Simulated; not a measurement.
How long does CCSD(T) take for C3H6S2?

C3H6S2 (SMILES CCSC=S) has 11 atoms, and is taken here as neutral and with spin multiplicity 1. A run at the CCSD(T)/def2-TZVPP level (261 basis functions) needed 2.3 min, on 4 threads of an Arm Neoverse V1. Every run below took under five minutes.

Neighbour distances: C–S 1.62 to 1.81 Å, C–C 1.51 Å, C–H 1.09 Å. Single points, run with an electronic-structure code. Each one ran with 4 threads of an Arm Neoverse V1.

Method     Basis                       Energy (hartree)  Correlation energy (hartree)  HOMO–LUMO gap (eV)  Dipole (D)  Wall time  Notes
PBE-D4     def2-TZVPP (261 functions)  −913.87807        –                             2.37                4.13        2.5 s      also forces
r²SCAN-D4  def2-TZVPP (261 functions)  −914.24498        –                             2.67                4.32        4.9 s      also forces
PBE0-D4    def2-TZVPP (261 functions)  −913.95304        –                             4.40                –           3.2 s
ωB97M-V    def2-TZVPP (261 functions)  −914.25956        –                             8.66                4.08        12 s       also forces
ωB97X-V    def2-TZVPP (261 functions)  −914.20886        –                             8.86                –           8.0 s
B2PLYP     def2-TZVPP (261 functions)  −914.00298        –                             –                   –           6.0 s      13 frozen orbitals
MP2        def2-QZVPP (491 functions)  −913.15286        −0.92275                      –                   –           26 s       13 frozen orbitals
CCSD(T)    def2-TZVPP (261 functions)  −913.15870        −0.95654                      –                   –           2.3 min    13 frozen orbitals

At the same numerical settings on the same kind of machine, r²SCAN-D4/def2-TZVPP took about 2.0 times as long as PBE-D4/def2-TZVPP, and ωB97M-V/def2-TZVPP about 4.6 times. No ratio to PBE-D4/def2-TZVPP is drawn for the other higher levels, since the runs differ in settings.

The CCSD(T)/def2-TZVPP run was launched with:
    dft run in.yaml --threads 4 --pin off --events-out ev --progress --plain --max-ram 10444MiB

Each time is the wall time of a single run on a host shared with other jobs, which makes it rough. The program was a development build of December 2026, and later builds may differ in speed. Unless noted, its times include a search for a lower state from other starts. Results belong to these settings; their convergence is not shown here.
